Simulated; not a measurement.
# What PBE and PBE0 cost for C6H10Zr

C6H10Zr has 17 atoms, and is taken here with a charge of +1 and with spin multiplicity 2. A run at the PBE0-D4/def2-TZVP level (286 basis functions) needed 6.5 s, on one NVIDIA H100 GPU and 2 threads of an AMD EPYC 7R13 (Zen 3), building on an earlier run. Every run below took under ten seconds.

Neighbour distances: Zr–C 2.39 to 2.50 Å, C–C 1.40 to 1.51 Å, Zr–H 1.83 to 2.25 Å, C–H 1.10 to 1.17 Å. Single points, computed with an electronic-structure code. Settings: def2-TZVP (286 functions); unrestricted; no search from other starts; core potential; started from an earlier run. Each one ran with one NVIDIA H100 GPU and 2 threads of an AMD EPYC 7R13 (Zen 3).
- PBE-D4: 2.4 s; energy −281.19170 hartree
- PBE0-D4: 6.5 s; energy −281.19628 hartree

No ratio is drawn from the two times, because of a start from an earlier run.

The PBE0-D4 run was launched with `dft run in.yaml --threads 2 --pin off --events-out ev --progress --plain --max-ram 20480MiB --backend cuda --devices 0, --max-vram 18GiB`.

Times are wall-clock times, each measured once on a shared host, where other jobs can slow it. Other jobs may have used the GPU too. The program was a development build of December 2026, and later builds may differ in speed. The results hold for the settings shown, and need not be converged.
